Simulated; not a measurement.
# What PBE and CCSD(T) cost for InH3O

InH3O has 5 atoms, and is taken here with a charge of +1 and with spin multiplicity 2. A run at the CCSD(T)/def2-QZVPP level (229 basis functions) finished in 15 s, on one NVIDIA H100 GPU and 2 threads of an AMD EPYC 7R13 (Zen 3).

Neighbour distances: In–O 1.99 Å, In–H 1.70 to 1.71 Å, O–H 0.96 Å. Single points, run with an electronic-structure code. Settings: unrestricted; core potential.

| Method | Basis | Energy (hartree) | Correlation energy (hartree) | Wall time | Hardware | Notes |
| --- | --- | --- | --- | --- | --- | --- |
| PBE-D4 | def2-TZVPP (123 functions) | −266.73138 | – | 6.5 s | 2 threads, AMD EPYC 7R13 (Zen 3) |  |
| r²SCAN-D4 | def2-TZVPP (123 functions) | −266.84151 | – | 12 s | 2 threads, AMD EPYC 7R13 (Zen 3) |  |
| B3LYP-D4 | def2-TZVPP (123 functions) | −266.87759 | – | 6.0 s | 2 threads, AMD EPYC 7R13 (Zen 3) |  |
| PBE0-D4 | def2-TZVPP (123 functions) | −266.71981 | – | 6.0 s | 2 threads, AMD EPYC 7R13 (Zen 3) |  |
| ωB97M-V | def2-TZVPP (123 functions) | −266.71022 | – | 17 s | 2 threads, AMD EPYC 7R13 (Zen 3) |  |
| B2PLYP | def2-TZVPP (123 functions) | −266.52466 | – | 11 s | 2 threads, AMD EPYC 7R13 (Zen 3) | 5 frozen orbitals |
| CCSD(T) | def2-TZVPP (123 functions) | −266.01603 | −0.50277 | 7.5 s | 1 × NVIDIA H100 + 2 threads, AMD EPYC 7R13 (Zen 3) | 5 frozen orbitals |
| CCSD(T) | def2-QZVPP (229 functions) | −266.20531 | −0.68676 | 15 s | 1 × NVIDIA H100 + 2 threads, AMD EPYC 7R13 (Zen 3) | 5 frozen orbitals |

No ratio to PBE-D4/def2-TZVPP is drawn for the higher levels, because of different hardware or settings or searches for a lower state.

The CCSD(T)/def2-QZVPP run was launched with `dft run in.yaml --threads 2 --pin off --events-out ev --progress --plain --max-ram 32768MiB --backend cuda --devices 0, --max-vram 18GiB`.

Times are wall-clock times, each measured once on a shared host, where other jobs can slow it. Other jobs may have used the GPU too. The program was a development build of December 2026, and later builds may differ in speed. Unless noted, its times include a search for a lower state from other starts. Results belong to these settings; their convergence is not shown here.
